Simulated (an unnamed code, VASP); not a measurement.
# Mg: results and run times by method

The system is a crystal of composition Mg. A relaxation of cell and atoms at the B3LYP level (2 atoms, 5×5×3 k mesh) needed 42 s in VASP, with 1 MPI rank on an Intel Xeon 6975P-C (Granite Rapids).

Starting cell: 2 atoms, space group P6_3/mmc, edges of 3.209, 3.209 and 5.210 Å, angles of 90°, 90° and 120°, 23.24 Å³ per atom. Relaxations of cell and atoms, computed with VASP 6.6.1. Settings: plane waves to 600 eV with PAW (Mg); no spin polarisation.

| Method | k mesh | Relaxed volume (Å³/atom) | Gap (eV) | Wall time | Hardware | Notes |
| --- | --- | --- | --- | --- | --- | --- |
| PBE | 18×18×9 | 22.84 | none | 77 s | 1 MPI rank, Intel Xeon Platinum 8488C (Sapphire Rapids) |  |
| PBEsol | 18×18×9 | 22.45 | none | 69 s | 1 MPI rank, Intel Xeon Platinum 8488C (Sapphire Rapids) |  |
| r²SCAN | 18×18×9 | 22.40 | none | 8.1 min | 1 MPI rank, Intel Xeon Platinum 8488C (Sapphire Rapids) |  |
| HF | 5×5×3 | 23.84 | none | 2.4 min | 1 MPI rank, AMD EPYC 7R43 (Zen 3) |  |
| B3LYP | 5×5×3 | 22.80 | none | 42 s | 1 MPI rank, Intel Xeon 6975P-C (Granite Rapids) | PRECFOCK = Fast |
| HSE06 | 5×5×3 | 22.81 | none | 68 s | 1 MPI rank, AMD EPYC 9R14 (Zen 4) | PRECFOCK = Fast |
| PBE0 | 5×5×3 | 22.55 | none | 93 s | 1 MPI rank, Intel Xeon Platinum 8259CL (Cascade Lake) | PRECFOCK = Fast |

No ratio to PBE is drawn for the higher levels, because of different hardware or settings or possibly different numbers of steps. The cell relaxes to 22.40 Å³ per atom with r²SCAN, against 22.84 with PBE. The times of HF, B3LYP, HSE06 and PBE0 include a first step with PBE, which took 3.8 s, 2.8 s, 3.8 s and 6.9 s.

Another cell: 2 atoms, space group P6_3/mmc, edges of 3.189, 3.189 and 5.113 Å, angles of 90°, 90° and 120°, 22.52 Å³ per atom. Single points with forces and populations, run with the unnamed code. Settings: an 11×11×6 k mesh; no spin polarisation.

| Method | Basis | Gap (eV) |
| --- | --- | --- |
| PBE | PAW, 420 eV | none |
| r²SCAN | PAW, 500 eV | none |
| PBE0 | PAW, 420 eV | none |

No ratio to PBE is drawn for r²SCAN or PBE0, because of different hardware or settings or a GPU on a shared host.

Each step of the B3LYP run was launched with `mpirun -np 1 vasp_std > vasp.out`.

Times are wall-clock times, each measured once on a shared host, where other jobs can slow it. The 5×5×3 mesh is coarse, and a denser one would cost more. The results hold for the settings shown, and need not be converged.
